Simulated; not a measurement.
Li4F5: results and run times by method

Li4F5 has 9 atoms, and is taken here with a charge of −1 and with spin multiplicity 1. A run at the CCSD(T)/def2-SVPD level (163 basis functions) took 89 s, on 4 threads of an Arm Neoverse V1, building on an earlier run.

Neighbour distances: Li–F 1.65 to 1.97 Å, Li–Li 2.39 Å. Single points, computed with an electronic-structure code. Settings: no search from other starts; started from an earlier run. Hardware for each run: 4 threads of an Arm Neoverse V1.

Method      Basis                       Energy (hartree)  Correlation energy (hartree)  HOMO–LUMO gap (eV)  Wall time  Notes
BLYP-D4     def2-TZVPD (268 functions)  −530.10424        –                             4.58                4.4 s
PBE-D4      def2-TZVPD (268 functions)  −529.55716        –                             4.57                4.1 s      also forces
r²SCAN-D4   def2-TZVPD (268 functions)  −529.89267        –                             5.32                6.0 s
BHLYP-D4    def2-TZVPD (268 functions)  −529.94497        –                             8.91                5.0 s
PBE0-D4     def2-TZVPD (268 functions)  −529.56019        –                             6.81                5.5 s
r²SCAN0-D4  def2-TZVPD (268 functions)  −529.81891        –                             7.30                7.0 s
MP2         def2-TZVPD (268 functions)  −529.28159        −1.51671                      –                   5.5 s      5 frozen orbitals
CCSD(T)     def2-SVPD (163 functions)   −528.31204        −1.13862                      –                   89 s       5 frozen orbitals

No ratio to PBE-D4/def2-TZVPD is drawn for the higher levels, since the runs differ in settings.

The CCSD(T)/def2-SVPD run was launched with:
    dft run in.yaml --threads 4 --pin off --events-out ev --progress --plain --max-ram 4787MiB

Each time is the wall time of a single run on a shared host, where other jobs can slow it. The program was a development build of December 2026, and later builds may differ in speed. Results belong to these settings; their convergence is not shown here.
